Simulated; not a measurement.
# BaIF: results and run times by method

The system is a slab of composition BaIF. A run at the r²SCAN level (3 atoms, 6×6×1 k mesh) needed 21 s, on 2 threads of an Arm Neoverse V1. Every run below took under a minute.

Cell: 3 atoms, edges of 4.466, 4.466 and 30.990 Å, angles of 90°, 90° and 120°. Single points with forces, stress and bands on a path, computed with an electronic-structure code. Settings: a 6×6×1 k mesh; no spin polarisation. Each one ran with 2 threads of an Arm Neoverse V1.
- PBE (plane waves to 420 eV with PAW): 7.2 s; gap 2.90 eV, largest force 0.059 eV/Å
- r²SCAN (plane waves to 500 eV with PAW): 21 s; gap 3.43 eV, largest force 0.000 eV/Å

No ratio is drawn from the two times, since the runs differ in settings.

The r²SCAN run was launched with `dft run input.yaml --threads 2 --pin off --max-ram 2764MiB --backend cpu --events-out ev --progress --plain --runs-dir out`.

Times are wall-clock times, each measured once on a shared host, where other jobs can slow it. The times of the program are those of a development build of December 2026. Gaps lie between the cell's highest filled and lowest empty level on the k mesh. The results hold for the settings shown, and need not be converged.
